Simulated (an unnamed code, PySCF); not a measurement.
# The cost of calculations on GeH2I2

GeH2I2 has 5 atoms, and is taken here with a charge of +1 and with spin multiplicity 2. A run at the RPA@PBE0/def2-QZVP level (299 basis functions) finished in the unnamed code.

Neighbour distances: Ge–I 2.50 Å, Ge–H 1.53 Å. Single points, run with PySCF 2.14.0. Settings: def2-TZVPP (176 functions); unrestricted; core potential. Hardware for each run: 1 thread of an Arm Neoverse V2.

| Method | Energy (hartree) | Correlation energy (hartree) | Wall time | Notes |
| --- | --- | --- | --- | --- |
| PBE-D4 | −2673.02191 | – | 9.4 min |  |
| B3LYP-D4 | −2673.59732 | – | 2.0 min |  |
| PBE0-D4 | −2673.11888 | – | 1.9 min |  |
| ωB97M-V | −2673.17200 | – | 11 min |  |
| MP2 | −2670.81293 | −1.23836 | 87 s | 17 frozen orbitals |

No ratio to PBE-D4 is drawn for the higher levels, since the runs differ in settings.

Another geometry was used too. Neighbour distances: Ge–I 2.49 Å, Ge–H 1.51 Å. Single point, run with the unnamed code. Settings: def2-QZVP (299 functions); unrestricted; core potential; RPA@PBE0 (17 frozen orbitals). Result: energy −2671.56201 hartree, correlation energy −1.95781 hartree.

The RPA@PBE0/def2-QZVP run was launched with `dft run input.yaml --threads 2 --pin off --max-ram 5400MiB --backend cpu --events-out ev --progress --plain --runs-dir out`.

Each time is the wall time of a single run on a shared host, where other jobs can slow it. Results belong to these settings; their convergence is not shown here.
